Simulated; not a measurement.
# What MP2 and CCSD(T) cost for AlSiH2ClF

AlSiH2ClF (SMILES [F][Al][SiH2]Cl) has 6 atoms, and is taken here as neutral and with spin multiplicity 2. A run at the CCSD(T)/def2-SVP level (78 basis functions) took 6.6 s, on 1 thread of an Intel Xeon 6975P-C (Granite Rapids). Every run below took under ten seconds.

Neighbour distances: Si–Cl 2.09 Å, Al–Si 2.51 Å, Al–F 1.67 Å, Si–H 1.50 Å. Single points, computed with an electronic-structure code. Settings: unrestricted. Hardware for each run: 1 thread of an Intel Xeon 6975P-C (Granite Rapids).

| Method | Basis | Energy (hartree) | Correlation energy (hartree) | Wall time | Notes |
| --- | --- | --- | --- | --- | --- |
| MP2 | def2-TZVPP (185 functions) | −1091.73801 | −0.61079 | 6.0 s | 16 frozen orbitals |
| CCSD(T) | def2-SVP (78 functions) | −1091.14964 | −0.50275 | 6.6 s | 16 frozen orbitals |

No cost ratio is given, since the runs differ in settings.

The CCSD(T)/def2-SVP run was launched with `dft run input.yaml --threads 1 --pin off --max-ram 2610MiB --events-out events.jsonl --progress --plain --runs-dir runs`.

Times are wall-clock times, each measured once on a shared host, where other jobs can slow it. The times of the program are those of a development build of December 2026. Unless noted, its times include a search for a lower state from other starts. Results belong to these settings; their convergence is not shown here.
